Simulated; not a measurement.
# What PBE and PBE0 cost for Mg8O8

Mg8O8 has 16 atoms, and is taken here as neutral and with spin multiplicity 1. A run at the PBE0-D4/def2-TZVP level (504 basis functions) took 31 s, on 4 threads of an Intel Xeon Platinum 8488C (Sapphire Rapids), building on an earlier run.

Neighbour distances: Mg–Mg 2.71 to 3.50 Å, Mg–O 1.89 to 2.14 Å, O–O 1.52 to 1.54 Å. Single points, run with an electronic-structure code. Settings: def2-TZVP (504 functions); no search from other starts; started from an earlier run. Hardware for each run: 4 threads of an Intel Xeon Platinum 8488C (Sapphire Rapids).
- PBE-D4 (also forces): 14 s; energy −2201.63738 hartree, HOMO–LUMO gap 1.18 eV, dipole 3.10 D
- r²SCAN-D4: 20 s; energy −2202.74407 hartree, HOMO–LUMO gap 1.42 eV
- PBE0-D4: 31 s; energy −2201.72963 hartree, HOMO–LUMO gap 2.40 eV

No ratio to PBE-D4 is drawn for r²SCAN-D4 or PBE0-D4, since the runs differ in settings.

The PBE0-D4 run was launched with `dft run in.yaml --threads 4 --pin off --events-out ev --progress --plain --max-ram 6963MiB`.

Times are wall-clock times, each measured once on a shared host, where other jobs can slow it. The times of the program are those of a development build of December 2026. Results belong to these settings; their convergence is not shown here.
